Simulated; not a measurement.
# FeP3H6O6 at 2 levels of theory: results, times and hardware

The system is a periodic cell of composition FeP3H6O6. A run at the r²SCAN level (32 atoms, 5×5×5 k mesh) took 3.3 min, on 4 threads of an Arm Neoverse V2.

Cell: 32 atoms, space group R-3, edges of 7.262 Å, angles of 101.9°, 11.06 Å³ per atom. Single points with forces, stress, populations and field gradients, run with an electronic-structure code. Settings: a 5×5×5 k mesh; spin-polarised. Each run used 4 threads of an Arm Neoverse V2.

| Method | Basis | Gap (eV) | Pressure (GPa) | Largest force (eV/Å) | Wall time | Notes |
| --- | --- | --- | --- | --- | --- | --- |
| PBE | PAW, 420 eV | 1.31 | 1.7 | 0.020 | 70 s |  |
| r²SCAN | PAW, 500 eV | 2.31 | −2.7 | – | 3.3 min | also fields on a grid |

No ratio is drawn from the two times, since the runs differ in settings.

The r²SCAN run was launched with `dft run input.yaml --threads 4 --pin off --max-ram 8192MiB --backend cpu --events-out ev --progress --plain --runs-dir out`.

Each time is the wall time of a single run on a shared host, where other jobs can slow it. The program was a development build of December 2026, and later builds may differ in speed. With spin, its times can include a search for a lower state. Gaps are read on the k mesh, which can miss the band edges. Some runs may not have reached the lowest state. Results belong to these settings; their convergence is not shown here.
